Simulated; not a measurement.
# HfAl2O5 at 4 levels of theory: results, times and hardware

The system is a crystal of composition HfAl2O5. A run at the HSE06 level (16 atoms, 4×4×2 k mesh) took 64 s, on one NVIDIA H100 GPU and 2 threads of an AMD EPYC 7R13 (Zen 3). Every run below took under five minutes.

Cell: 16 atoms, space group Cmcm, edges of 5.092, 5.092 and 10.216 Å, angles of 90°, 90° and 138.2°, 11.04 Å³ per atom. Single points with forces, stress and bands on a path, run with an electronic-structure code. Settings: no spin polarisation. Each run used one NVIDIA H100 GPU and 2 threads of an AMD EPYC 7R13 (Zen 3).

| Method | Basis | k mesh | Gap (eV) | Pressure (GPa) | Largest force (eV/Å) | Wall time | Notes |
| --- | --- | --- | --- | --- | --- | --- | --- |
| PBE | PAW, 420 eV | 8×8×4 | 5.16 | 5.7 | 0.155 | 5.6 s |  |
| r²SCAN | PAW, 500 eV | 8×8×4 | 5.82 | 0.0 | 0.001 | 11 s |  |
| HSE06 | PAW, 420 eV | 4×4×2 | 6.82 | −0.2 | 0.085 | 64 s | also fields on a grid |
| PBE0 | PAW, 420 eV | 4×4×2 | 7.55 | −0.2 | 0.089 | 1.7 min | also fields on a grid |

No ratio to PBE is drawn for r²SCAN, HSE06 or PBE0, since the runs differ in settings.

Starting cell: 16 atoms, space group Cmcm, edges of 5.143, 5.143 and 10.340 Å, angles of 90°, 90° and 138.3°, 11.37 Å³ per atom. Relaxation of cell and atoms, computed with an electronic-structure code. Settings: plane waves to 500 eV with PAW; a 6×6×2 k mesh; no spin polarisation. r²SCAN took 12 s on one NVIDIA H100 GPU and 2 threads of an AMD EPYC 7R13 (Zen 3). Result: relaxed volume 11.04 Å³/atom, gap 5.82 eV.

Each time is the wall time of a single run on a shared host, where other jobs can slow it. Other jobs may have used the GPU too. The program was a development build of December 2026, and later builds may differ in speed. Gaps are read on the k mesh, which can miss the band edges. Results belong to these settings; their convergence is not shown here.
